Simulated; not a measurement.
# The cost of calculations on Ge5

Ge5 has 5 atoms, and is taken here with a charge of −1 and with spin multiplicity 2. A run at the RPA@PBE/def2-TZVPD level (270 basis functions) needed 16 s, on 4 threads of an Arm Neoverse V2, building on an earlier run.

Neighbour distances: Ge–Ge 2.50 to 2.95 Å. Single points, computed with an electronic-structure code. Settings: unrestricted; no search from other starts. Each run used 4 threads of an Arm Neoverse V2.

| Method | Basis | Energy (hartree) | Correlation energy (hartree) | Wall time | Notes |
| --- | --- | --- | --- | --- | --- |
| LDA | def2-TZVPD (270 functions) | −10369.46685 | – | 4.0 s | started from an earlier run |
| PBE-D4 | def2-TZVPD (270 functions) | −10383.65736 | – | 8.0 s | started from an earlier run |
| r²SCAN-D4 | def2-TZVPD (270 functions) | −10385.15205 | – | 20 s | started from an earlier run |
| HF | 6-31G (135 functions) | −10375.18835 | – | 7.0 s |  |
| B3LYP-D4 | 6-31G (135 functions) | −10383.63712 | – | 6.0 s |  |
| PBE0-D4 | def2-TZVPD (270 functions) | −10383.89720 | – | 23 s | started from an earlier run; also forces |
| B2PLYP | def2-TZVPD (270 functions) | −10383.35742 | – | 29 s | 45 frozen orbitals; started from an earlier run |
| MP2 | def2-TZVPD (270 functions) | −10378.17747 | −1.25759 | 29 s | 45 frozen orbitals; started from an earlier run |
| RPA@PBE | def2-TZVPD (270 functions) | −10378.59148 | −1.78224 | 16 s | 45 frozen orbitals; started from an earlier run |

On like hardware and at like settings, B3LYP-D4/6-31G took about 0.86 times as long as HF/6-31G. A ratio under one can come from fewer iterations or a quieter host. No ratio to HF/6-31G is drawn for the other higher levels, since the runs differ in settings.

The RPA@PBE/def2-TZVPD run was launched with `dft run in.yaml --threads 4 --pin off --events-out ev --progress --plain --max-ram 4787MiB`.

Each time is the wall time of a single run on a shared host, where other jobs can slow it. The program was a development build of December 2026, and later builds may differ in speed. Results belong to these settings; their convergence is not shown here.
